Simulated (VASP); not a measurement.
# Timings for RhO: PBE and r²SCAN

The system is a crystal of composition RhO. A run at the r²SCAN level (2 atoms, 13×13×13 k mesh) needed 2.3 min in VASP, with 1 MPI rank on an AMD EPYC 7R13 (Zen 3). Every run below took under five minutes.

Cell: 2 atoms, space group Fm-3m, edges of 3.125 Å, angles of 60°, 10.79 Å³ per atom. Single point with fields on a grid, run with VASP 6.6.1. Settings: plane waves to 660 eV with PAW (O, Rh_pv); a 13×13×13 k mesh; no spin polarisation. r²SCAN took 2.3 min with 1 MPI rank on an AMD EPYC 7R13 (Zen 3). Result: no gap, pressure −1.2 GPa.

The time of r²SCAN includes a first step with PBE, which took 28 s.

Another cell: 2 atoms, space group Fm-3m, edges of 3.104 Å, angles of 60°, 10.57 Å³ per atom. Single point, run with VASP 6.6.1. Settings: plane waves to 600 eV with PAW (O, Rh_pv); a 13×13×13 k mesh; no spin polarisation. PBE took 37 s with 1 MPI rank on an AMD EPYC 7R13 (Zen 3). Result: no gap, pressure 8.7 GPa.

A busy host probably lengthened the run of PBE.

Each step of the r²SCAN run was launched with `mpirun -np 1 vasp_std > vasp.out`.

Each time is the wall time of a single run on a host shared with other jobs, which makes it rough. Results belong to these settings; their convergence is not shown here.
